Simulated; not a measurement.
# How long does CCSD(T) take for C5H9FOSi?

C5H9FOSi (SMILES F[SiH2]C1CCC=CO1) has 17 atoms, and is taken here as neutral and with spin multiplicity 1. A run at the CCSD(T)/def2-SVP level (161 basis functions) finished in 64 s, on 4 threads of an Arm Neoverse V1.

Neighbour distances include: Si–F 1.65 Å, Si–C 1.91 Å, C–O 1.37 to 1.45 Å, C–C 1.35 to 1.54 Å. Single points, run with an electronic-structure code. Each one ran with 4 threads of an Arm Neoverse V1.
- MP2 (def2-TZVPP, 385 functions; 12 frozen orbitals): 15 s; energy −659.43307 hartree, correlation energy −1.43163 hartree
- CCSD(T) (def2-SVP, 161 functions; 12 frozen orbitals): 64 s; energy −658.71643 hartree, correlation energy −1.25070 hartree

No cost ratio is given, since the runs differ in settings.

Another geometry was used too. Neighbour distances include: Si–F 1.61 Å, Si–C 1.92 Å, C–O 1.35 to 1.43 Å, C–C 1.33 to 1.53 Å. Single point, computed with an electronic-structure code. Settings: def2-SVP (161 functions); no search from other starts. r²SCAN-D4 took 2.5 s on 4 threads of an Arm Neoverse V1. Result: energy −659.93956 hartree.

The CCSD(T)/def2-SVP run was launched with `dft run input.yaml --threads 4 --pin off --max-ram 7830MiB --events-out events.jsonl --progress --plain --runs-dir runs`.

Times are wall-clock times, each measured once on a shared host, where other jobs can slow it. The times of the program are those of a development build of December 2026. Unless noted, its times include a search for a lower state from other starts. Results belong to these settings; their convergence is not shown here.
